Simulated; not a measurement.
# C4H3N3OS: results and run times by method

C4H3N3OS (SMILES COc1nsnc1C#N) has 12 atoms, and is taken here as neutral and with spin multiplicity 1. A run at the CCSD(T)/def2-SVP level (145 basis functions) needed 38 s, on 4 threads of an Arm Neoverse V2.

Neighbour distances include: N–S 1.65 to 1.66 Å, C–O 1.32 to 1.43 Å, C–N 1.16 to 1.32 Å, C–C 1.42 to 1.45 Å. Single points, run with an electronic-structure code. Hardware for each run: 4 threads of an Arm Neoverse V2.
- MP2 (def2-TZVPP, 332 functions; 13 frozen orbitals): 11 s; energy −790.68680 hartree, correlation energy −1.61906 hartree
- CCSD(T) (def2-SVP, 145 functions; 13 frozen orbitals): 38 s; energy −789.85721 hartree, correlation energy −1.39633 hartree

No ratio is drawn from the two times, since the runs differ in settings.

Another geometry was used too. Neighbour distances include: N–S 1.61 to 1.63 Å, C–O 1.32 to 1.42 Å, C–N 1.15 to 1.32 Å, C–C 1.40 to 1.44 Å. Single point, computed with an electronic-structure code. Settings: def2-SVP (145 functions); no search from other starts. r²SCAN-D4 took 1.9 s on 4 threads of an Arm Neoverse V2. Result: energy −791.19310 hartree.

The CCSD(T)/def2-SVP run was launched with `dft run input.yaml --threads 4 --pin off --max-ram 7830MiB --events-out events.jsonl --progress --plain --runs-dir runs`.

Each time is the wall time of a single run on a shared host, where other jobs can slow it. The times of the program are those of a development build of December 2026. Unless noted, its times include a search for a lower state from other starts. The results hold for the settings shown, and need not be converged.
